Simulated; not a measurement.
How long does CCSD(T) take for CH5ClMoN2O?

CH5ClMoN2O has 11 atoms, and is taken here with a charge of +1 and with spin multiplicity 2. A run at the CCSD(T)/def2-TZVPP level (292 basis functions) needed 45 s, on one NVIDIA H100 GPU and 2 threads of an AMD EPYC 7R13 (Zen 3). Every run below took under a minute.

Neighbour distances include: Mo–Cl 2.29 Å, Mo–O 1.68 Å, Mo–N 1.72 to 1.93 Å, C–N 1.42 Å. Single points, run with an electronic-structure code. Settings: unrestricted; core potential. Hardware for each run: one NVIDIA H100 GPU and 2 threads of an AMD EPYC 7R13 (Zen 3).

Method     Basis                       Energy (hartree)  Correlation energy (hartree)  Wall time  Notes
PBE-D4     def2-TZVPP (292 functions)  −753.80766        –                             13 s
r²SCAN-D4  def2-TZVPP (292 functions)  −754.09337        –                             11 s
B3LYP-D4   def2-TZVPP (292 functions)  −754.23663        –                             9.5 s
PBE0-D4    def2-TZVPP (292 functions)  −753.76314        –                             7.0 s
ωB97M-V    def2-TZVPP (292 functions)  −753.95489        –                             9.1 s
B2PLYP     def2-TZVPP (292 functions)  −753.80438        –                             11 s       9 frozen orbitals
MP2        def2-QZVPP (529 functions)  −753.08790        −1.61104                      39 s       9 frozen orbitals
CCSD(T)    def2-TZVPP (292 functions)  −753.08184        −1.63304                      45 s       9 frozen orbitals

No ratio to PBE-D4/def2-TZVPP is drawn for the higher levels, because of different settings or searches for a lower state. ⟨S²⟩ of the unrestricted determinant reaches 1.84, against 0.75 for a pure spin state. The T1 diagnostic reaches 0.062, so coupled cluster is less dependable here than usual.

The CCSD(T)/def2-TZVPP run was launched with:
    dft run in.yaml --threads 2 --pin off --events-out ev --progress --plain --max-ram 22528MiB --backend cuda --devices 0, --max-vram 18GiB

Times are wall-clock times, each measured once on a shared host, where other jobs can slow it. Other jobs may have used the GPU too. The times of the program are those of a development build of December 2026. Unless noted, its times include a search for a lower state from other starts. The results hold for the settings shown, and need not be converged.
